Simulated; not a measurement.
# What HF and r²SCAN cost for AlSi2SbH

AlSi2SbH has 5 atoms, and is taken here with a charge of +1 and with spin multiplicity 1. A run at the r²SCAN-D4/def2-SVP level (85 basis functions) took 1.5 s, on 1 thread of an Intel Xeon 6975P-C (Granite Rapids). Every run below took under ten seconds.

Neighbour distances include: Si–Sb 2.60 Å, Al–Sb 2.79 Å, Si–Si 2.35 Å, Al–Si 2.47 to 2.48 Å. Single points, computed with an electronic-structure code. Hardware for each run: 1 thread of an Intel Xeon 6975P-C (Granite Rapids).

| Method | Basis | Energy (hartree) | HOMO–LUMO gap (eV) | Wall time | Notes |
| --- | --- | --- | --- | --- | --- |
| r²SCAN-D4 | def2-SVP (85 functions) | −1061.71176 | 1.08 | 1.5 s | no search from other starts; core potential |
| HF | STO-3G (55 functions) | −7061.90780 | – | 1.4 s |  |

No cost ratio is given, since the runs differ in settings.

The r²SCAN-D4/def2-SVP run was launched with `dft run input.yaml --threads 1 --pin off --max-ram 2610MiB --events-out events.jsonl --progress --plain --runs-dir runs`.

Times are wall-clock times, each measured once on a host shared with other jobs, which makes it rough. The program was a development build of December 2026, and later builds may differ in speed. Unless noted, its times include a search for a lower state from other starts. The results hold for the settings shown, and need not be converged.
